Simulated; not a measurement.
# V5H19O22 at 3 levels of theory: results, times and hardware

V5H19O22 has 46 atoms, and is taken here with a charge of +1 and with spin multiplicity 2. A run at the PBE-QIDH/def2-SVP level (558 basis functions) needed 45 s, on one NVIDIA H100 GPU and 2 threads of an AMD EPYC 7R13 (Zen 3), building on an earlier run. Every run below took under a minute.

Neighbour distances: V–O 1.60 to 2.25 Å, V–H 2.29 Å, O–H 0.97 to 1.08 Å. No bond of normal length joins its 5 pieces, which come within 1.38 Å. Single points, computed with an electronic-structure code. Settings: def2-SVP (558 functions); unrestricted; no search from other starts; density fitting. Each run used one NVIDIA H100 GPU and 2 threads of an AMD EPYC 7R13 (Zen 3).
- PBE-D4 (started from an earlier run): 18 s; energy −6382.57286 hartree
- PBE0-D4: 22 s; energy −6382.23882 hartree
- PBE-QIDH (47 frozen orbitals; started from an earlier run): 45 s; energy −6380.61121 hartree

No ratio to PBE-D4 is drawn for PBE0-D4 or PBE-QIDH, because of different settings or a start from an earlier run. ⟨S²⟩ of the unrestricted determinant reaches 1.14, against 0.75 for a pure spin state.

The PBE-QIDH run was launched with `dft run in.yaml --threads 2 --pin off --events-out ev --progress --plain --max-ram 22528MiB --backend cuda --devices 0, --max-vram 18GiB`.

Times are wall-clock times, each measured once on a shared host, where other jobs can slow it. Other jobs may have used the GPU too. The times of the program are those of a development build of December 2026. The results hold for the settings shown, and need not be converged.
